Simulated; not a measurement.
Timings for CH5NSSi: HF and PBE0-DH

CH5NSSi has 9 atoms, and is taken here with a charge of +1 and with spin multiplicity 2. A run at the PBE0-DH/ANO-RCC-VTZP level (198 basis functions) took 7.9 min, on 2 threads of an Arm Neoverse V1. Every run below took under ten minutes.

Neighbour distances include: Si–S 2.09 Å, C–S 1.88 Å, Si–N 1.70 Å, Si–C 1.83 Å. Single point with forces, run with an electronic-structure code. Settings: ANO-RCC-VTZP (198 functions); unrestricted. PBE0-DH (12 frozen orbitals) took 7.9 min on 2 threads of an Arm Neoverse V1. Result: energy −784.66578 hartree.

Another geometry was used too. Neighbour distances include: Si–S 2.20 Å, C–S 1.99 Å, Si–N 1.74 Å, Si–C 1.95 Å. The geometry need not be a minimum. Single point, run with an electronic-structure code. Settings: def2-TZVPP (216 functions); restricted open-shell; density fitting. HF took 11 s on 2 threads of an Arm Neoverse V1. Result: energy −781.39340 hartree.

The PBE0-DH/ANO-RCC-VTZP run was launched with:
    dft run in.yaml --threads 2 --pin off --events-out ev --progress --plain --max-ram 4352MiB

Each time is the wall time of a single run on a host shared with other jobs, which makes it rough. The program was a development build of December 2026, and later builds may differ in speed. Unless noted, its times include a search for a lower state from other starts. Results belong to these settings; their convergence is not shown here.
